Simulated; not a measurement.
# How long does r²SCAN take for CH4FGeSi?

CH4FGeSi (SMILES [CH3][Ge]([F])=[SiH]) has 8 atoms, and is taken here as neutral and with spin multiplicity 2. A run at the r²SCAN-D4/def2-SVP level (98 basis functions) needed 3.9 s, on 2 threads of an Intel Xeon Platinum 8259CL (Cascade Lake). Every run below took under ten seconds.

Neighbour distances include: Ge–Si 2.48 Å, Ge–F 1.86 Å, Ge–C 2.05 Å, Si–H 1.50 Å. Single points, computed with an electronic-structure code. Settings: unrestricted. Each run used 2 threads of an Intel Xeon Platinum 8259CL (Cascade Lake).
- r²SCAN-D4 (def2-SVP, 98 functions; no search from other starts): 3.9 s; energy −2506.23138 hartree
- HF (STO-3G, 41 functions): 1.6 s; energy −2475.02922 hartree

No cost ratio is given, since the runs differ in settings. ⟨S²⟩ of the unrestricted determinant reaches 0.90, against 0.75 for a pure spin state.

The r²SCAN-D4/def2-SVP run was launched with `dft run input.yaml --threads 2 --pin off --max-ram 4350MiB --events-out events.jsonl --progress --plain --runs-dir runs`.

Each time is the wall time of a single run on a shared host, where other jobs can slow it. The times of the program are those of a development build of December 2026. Unless noted, its times include a search for a lower state from other starts. The results hold for the settings shown, and need not be converged.
